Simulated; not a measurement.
# Timings for VInO4: PBE, HSE06 and more

The system is a crystal of composition VInO4. A run at the HSE06 level (12 atoms, 4×4×4 k mesh) finished in 1.9 min, on 4 threads of an Intel Xeon 6975P-C (Granite Rapids). Every run below took under five minutes.

Cell: 12 atoms, space group P2/c, edges of 4.737, 5.631 and 4.942 Å, angles of 90°, 92.1° and 90°, 10.98 Å³ per atom. Single points with forces and stress, run with an electronic-structure code. Settings: no spin polarisation.
- PBE (plane waves to 420 eV with PAW; 6×4×6 mesh; also bands on a path and fields on a grid): 6.8 s on 4 threads of an Intel Xeon 6975P-C (Granite Rapids); gap 1.68 eV, pressure 6.6 GPa, largest force 0.160 eV/Å
- r²SCAN (plane waves to 500 eV with PAW; 4×4×4 mesh): 39 s on 2 threads of an Arm Neoverse N1; gap 1.98 eV, pressure 0.0 GPa, largest force 0.001 eV/Å
- HSE06 (plane waves to 420 eV with PAW; 4×4×4 mesh; also bands on a path): 1.9 min on 4 threads of an Intel Xeon 6975P-C (Granite Rapids); gap 3.04 eV, pressure −2.9 GPa, largest force 0.579 eV/Å
- PBE0 (plane waves to 420 eV with PAW; 4×4×4 mesh; also bands on a path): 1.9 min on 4 threads of an Intel Xeon 6975P-C (Granite Rapids); gap 3.78 eV, pressure −3.1 GPa, largest force 0.591 eV/Å

No ratio to PBE is drawn for r²SCAN, HSE06 or PBE0, since the runs differ in hardware or settings.

Starting cell: 12 atoms, space group P2/c, edges of 4.782, 5.730 and 4.987 Å, angles of 90°, 91.9° and 90°, 11.38 Å³ per atom. Relaxations of cell and atoms, run with an electronic-structure code. Settings: a 6×4×6 k mesh; no spin polarisation. Each run used 4 threads of an Intel Xeon 6975P-C (Granite Rapids).
- PBEsol (plane waves to 420 eV with PAW): 44 s; relaxed volume 10.95 Å³/atom, gap 1.66 eV
- r²SCAN (plane waves to 500 eV with PAW): 62 s; relaxed volume 10.98 Å³/atom, gap 1.98 eV

No cost ratio is given, since the runs differ in settings.

The HSE06 run was launched with `dft run input.yaml --threads 4 --pin off --max-ram 7372MiB --backend cpu --events-out ev --progress --plain --runs-dir out`.

Each time is the wall time of a single run on a host shared with other jobs, which makes it rough. The program was a development build of December 2026, and later builds may differ in speed. Gaps are read on the k mesh, which can miss the band edges. The results hold for the settings shown, and need not be converged.
